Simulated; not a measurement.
# The cost of calculations on C3H9PSSi

C3H9PSSi (SMILES C=C[PH](=S)C[SiH3]) has 15 atoms, and is taken here as neutral and with spin multiplicity 1. A run at the CCSD(T)/def2-SVP level (141 basis functions) took 16 s, on 4 threads of an Intel Xeon Platinum 8259CL (Cascade Lake). Every run below took under a minute.

Neighbour distances include: P–S 1.95 Å, C–P 1.82 to 1.83 Å, Si–C 1.90 Å, C–C 1.34 Å. Single points, run with an electronic-structure code. Hardware for each run: 4 threads of an Intel Xeon Platinum 8259CL (Cascade Lake).
- MP2 (def2-TZVPP, 345 functions; 18 frozen orbitals): 11 s; energy −1147.08797 hartree, correlation energy −0.95884 hartree
- CCSD(T) (def2-SVP, 141 functions; 18 frozen orbitals): 16 s; energy −1146.49700 hartree, correlation energy −0.86881 hartree

No cost ratio is given, since the runs differ in settings.

Another geometry was used too. Neighbour distances include: P–S 1.93 Å, C–P 1.82 Å, Si–C 1.91 Å, C–C 1.32 Å. Single point, computed with an electronic-structure code. Settings: def2-SVP (141 functions); no search from other starts. r²SCAN-D4 took 2.4 s on 4 threads of an Intel Xeon Platinum 8259CL (Cascade Lake). Result: energy −1148.20012 hartree.

The CCSD(T)/def2-SVP run was launched with `dft run input.yaml --threads 4 --pin off --max-ram 7830MiB --events-out events.jsonl --progress --plain --runs-dir runs`.

Times are wall-clock times, each measured once on a shared host, where other jobs can slow it. The times of the program are those of a development build of December 2026. Unless noted, its times include a search for a lower state from other starts. The results hold for the settings shown, and need not be converged.
